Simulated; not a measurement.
# Mg5 at 10 levels of theory: results, times and hardware

Mg5 has 5 atoms, and is taken here as neutral and with spin multiplicity 3, which need not be its ground state. A run at the RPA@PBE/def2-TZVP level (160 basis functions) needed 5.5 s, on 4 threads of an Intel Xeon at 2.6 GHz, building on an earlier run.

Neighbour distances: Mg–Mg 2.90 to 3.44 Å. Single points, run with an electronic-structure code. Settings: unrestricted; no search from other starts. Hardware for each run: 4 threads of an Intel Xeon at 2.6 GHz.

| Method | Basis | Energy (hartree) | Correlation energy (hartree) | Wall time | Notes |
| --- | --- | --- | --- | --- | --- |
| LDA | def2-TZVP (160 functions) | −995.65669 | – | 2.3 s | started from an earlier run |
| PBE | def2-TZVP (160 functions) | −999.75795 | – | 3.7 s | started from an earlier run |
| r²SCAN | def2-TZVP (160 functions) | −1000.22661 | – | 15 s | started from an earlier run |
| HF | STO-3G (45 functions) | −984.96759 | – | 0.50 s |  |
| B3LYP | def2-TZVP (160 functions) | −1000.44569 | – | 11 s | started from an earlier run |
| PBE0 | def2-TZVP (160 functions) | −999.84205 | – | 11 s | started from an earlier run |
| r²SCAN0 | def2-TZVP (160 functions) | −1000.19839 | – | 20 s | started from an earlier run |
| B2PLYP | def2-TZVP (160 functions) | −1000.01316 | – | 9.5 s | 5 frozen orbitals; started from an earlier run |
| MP2 | def2-TZVP (160 functions) | −998.96608 | −0.97189 | 8.0 s | 5 frozen orbitals; started from an earlier run |
| RPA@PBE | def2-TZVP (160 functions) | −999.49593 | −1.53912 | 5.5 s | 5 frozen orbitals; started from an earlier run |

No ratio to PBE/def2-TZVP is drawn for the higher levels, because of a start from an earlier run. ⟨S²⟩ of the unrestricted determinant reaches 2.51, against 2.00 for a pure spin state.

The RPA@PBE/def2-TZVP run was launched with `dft run in.yaml --threads 4 --pin off --events-out ev --progress --plain --max-ram 3916MiB`.

Each time is the wall time of a single run on a shared host, where other jobs can slow it. The times of the program are those of a development build of December 2026. Results belong to these settings; their convergence is not shown here.
